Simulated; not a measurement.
# The cost of calculations on Rb2MnF6

The system is a crystal of composition Rb2MnF6. A run at the r²SCAN level (9 atoms, 4×4×4 k mesh) took 4.3 s, on 8 threads of an Arm Neoverse V2.

Cell: 9 atoms, space group Fm-3m, edges of 5.961 Å, angles of 60°, 16.64 Å³ per atom. Single points with forces, stress and populations, computed with an electronic-structure code. Settings: a 4×4×4 k mesh; spin-polarised.

| Method | Basis | Gap (eV) | Pressure (GPa) | Largest force (eV/Å) | Net moment (μB) | Wall time | Hardware | Notes |
| --- | --- | --- | --- | --- | --- | --- | --- | --- |
| LDA | PAW, 420 eV | 2.21 | 5.2 | 2.016 | 3.00 | 3.5 s | 4 threads, Arm Neoverse V1 |  |
| PBE | PAW, 420 eV | 2.65 | 12.4 | 2.958 | 3.00 | 3.4 s | 4 threads, Arm Neoverse V2 | also fields on a grid |
| r²SCAN | PAW, 500 eV | 3.92 | 9.3 | 2.571 | 3.00 | 4.3 s | 8 threads, Arm Neoverse V2 |  |

No ratio to PBE is drawn for r²SCAN, since the runs differ in hardware and settings. The forces show that the atoms are well away from equilibrium.

The r²SCAN run was launched with `dft run input.yaml --threads 8 --pin off --max-ram 12288MiB --backend cpu --events-out ev --progress --plain --runs-dir out`.

Each time is the wall time of a single run on a shared host, where other jobs can slow it. The times of the program are those of a development build of December 2026. With spin, its times can include a search for a lower state. Gaps are read on the k mesh, which can miss the band edges. The results hold for the settings shown, and need not be converged.
